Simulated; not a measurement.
# Timings for Ge3Si5: PBE, B2PLYP and more

Ge3Si5 has 8 atoms, and is taken here with a charge of −1 and with spin multiplicity 2. A run at the B2PLYP/def2-SVP level (186 basis functions) took 12 s, on 4 threads of an Intel Xeon 6975P-C (Granite Rapids), building on an earlier run.

Neighbour distances: Ge–Ge 2.61 Å, Ge–Si 2.37 to 2.62 Å, Si–Si 2.39 to 2.69 Å. Single points, run with an electronic-structure code. Settings: def2-SVP (186 functions); unrestricted; no search from other starts. Each run used 4 threads of an Intel Xeon 6975P-C (Granite Rapids).

| Method | Energy (hartree) | Wall time | Notes |
| --- | --- | --- | --- |
| PBE-D4 | −7675.75141 | 3.7 s | started from an earlier run |
| PBE0-D4 | −7676.00888 | 11 s |  |
| B2PLYP | −7675.58031 | 12 s | 52 frozen orbitals; started from an earlier run |

No ratio to PBE-D4 is drawn for PBE0-D4 or B2PLYP, because of different settings or a start from an earlier run. The highest filled level lies above zero in at least one run, where the extra charge is then held only by the finite basis.

The B2PLYP run was launched with `dft run in.yaml --threads 4 --pin off --events-out ev --progress --plain --max-ram 4787MiB`.

Each time is the wall time of a single run on a shared host, where other jobs can slow it. The program was a development build of December 2026, and later builds may differ in speed. The results hold for the settings shown, and need not be converged.
